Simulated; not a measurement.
# The cost of calculations on Al2H3Br

Al2H3Br has 6 atoms, and is taken here as neutral and with spin multiplicity 1. A run at the CCSD(T)/def2-TZVPP level (174 basis functions) needed 50 s, on 2 threads of an Arm Neoverse V1. Every run below took under a minute.

Neighbour distances: Al–Br 2.90 Å, Al–Al 2.58 Å, Br–H 1.43 Å, Al–H 1.62 to 1.89 Å. Single points, computed with an electronic-structure code. Settings: def2-TZVPP (174 functions). Each run used 2 threads of an Arm Neoverse V1.

| Method | Energy (hartree) | Correlation energy (hartree) | HOMO–LUMO gap (eV) | Wall time | Notes |
| --- | --- | --- | --- | --- | --- |
| PBE-D4 | −3060.10859 | – | – | 2.5 s |  |
| r²SCAN-D4 | −3060.68817 | – | – | 6.5 s |  |
| B3LYP-D4 | −3060.84940 | – | – | 3.4 s |  |
| PBE0-D4 | −3060.23954 | – | 3.33 | 4.0 s |  |
| ωB97M-V | −3060.57801 | – | – | 15 s |  |
| CCSD(T) | −3058.43527 | −0.50228 | – | 50 s | 19 frozen orbitals |

At the same numerical settings on the same kind of machine, r²SCAN-D4 took about 2.6 times as long as PBE-D4, ωB97M-V about 5.9 times and CCSD(T) about 20 times.

The CCSD(T) run was launched with `dft run in.yaml --threads 2 --pin off --events-out ev --progress --plain --max-ram 4352MiB`.

Each time is the wall time of a single run on a host shared with other jobs, which makes it rough. The program was a development build of December 2026, and later builds may differ in speed. Unless noted, its times include a search for a lower state from other starts. Results belong to these settings; their convergence is not shown here.
